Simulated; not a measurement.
# RuAl2: results and run times by method

The system is a crystal of composition RuAl2. A relaxation of cell and atoms at the r²SCAN+rVV10 level (9 atoms, 8×4×4 k mesh) took 1.7 min, on 2 threads of an AMD EPYC 7R13 (Zen 3).

Starting cell: 9 atoms, space group P-62m, edges of 3.041, 7.006 and 7.006 Å, angles of 60°, 90° and 90°, 14.36 Å³ per atom. Relaxation of cell and atoms, run with an electronic-structure code. Further output: fields on a grid. Settings: plane waves to 500 eV with PAW; an 8×4×4 k mesh; no spin polarisation. r²SCAN+rVV10 took 1.7 min on 2 threads of an AMD EPYC 7R13 (Zen 3). Result: relaxed volume 14.32 Å³/atom, no gap.

A busy host probably lengthened the run of r²SCAN+rVV10.

Starting cell: 18 atoms, space group P1, edges of 6.070, 7.123 and 6.897 Å, angles of 59.6°, 90.9° and 90.1°, 14.28 Å³ per atom. Relaxation of cell and atoms, run with an electronic-structure code. Further output: fields on a grid. Settings: plane waves to 420 eV with PAW; a 4×4×4 k mesh; no spin polarisation. PBEsol took 92 s on one NVIDIA H100 GPU and 2 threads of an AMD EPYC 7R13 (Zen 3). Result: relaxed volume 14.36 Å³/atom, no gap.

A busy host probably lengthened the run of PBEsol.

The r²SCAN+rVV10 run was launched with `dft run input.yaml --threads 2 --pin off --max-ram 20275MiB --backend cpu --events-out ev --progress --plain --runs-dir out`.

Times are wall-clock times, each measured once on a shared host, where other jobs can slow it. Other jobs may have used the GPU too. The program was a development build of December 2026, and later builds may differ in speed. Results belong to these settings; their convergence is not shown here.
